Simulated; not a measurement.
# How long does MP2 take for NHO2?

NHO2 has 4 atoms, and is taken here as neutral and with spin multiplicity 1. A geometry optimisation at the MP2/def2-TZVPP level (107 basis functions) finished in 11 s, on 2 threads of an Intel Xeon Platinum 8488C (Sapphire Rapids).

Neighbour distances at the start: N–O 1.10 Å, O–H 0.96 Å. No bond of normal length joins NO and HO, which come within 1.81 Å. Geometry optimisations, computed with an electronic-structure code. Settings: def2-TZVPP (107 functions).
- PBE-D4: 10 s on 2 threads of an Intel Xeon at 2.5 GHz (Skylake/Cascade Lake); energy −205.53595 hartree, dipole 2.39 D
- r²SCAN-D4: 16 s on 2 threads of an Intel Xeon at 2.5 GHz (Skylake/Cascade Lake); energy −205.62783 hartree, dipole 2.57 D
- B3LYP-D4: 12 s on 2 threads of an Intel Xeon at 2.5 GHz (Skylake/Cascade Lake); energy −205.72236 hartree, dipole 2.66 D
- B2PLYP (3 frozen orbitals): 54 s on 2 threads of an Intel Xeon at 2.5 GHz (Skylake/Cascade Lake); energy −205.59441 hartree
- MP2 (3 frozen orbitals): 11 s on 2 threads of an Intel Xeon Platinum 8488C (Sapphire Rapids); energy −205.34522 hartree, correlation energy −0.74458 hartree

No ratio to PBE-D4 is drawn for the higher levels, because of different hardware or settings or possibly different numbers of steps.

The MP2 run was launched with `dft run input.yaml --threads 2 --pin off --max-ram 5120MiB --backend cpu --events-out ev --progress --plain --runs-dir out`.

Times are wall-clock times, each measured once on a host shared with other jobs, which makes it rough. The times of the program are those of a development build of December 2026. Unless noted, its times include a search for a lower state from other starts. The results hold for the settings shown, and need not be converged.
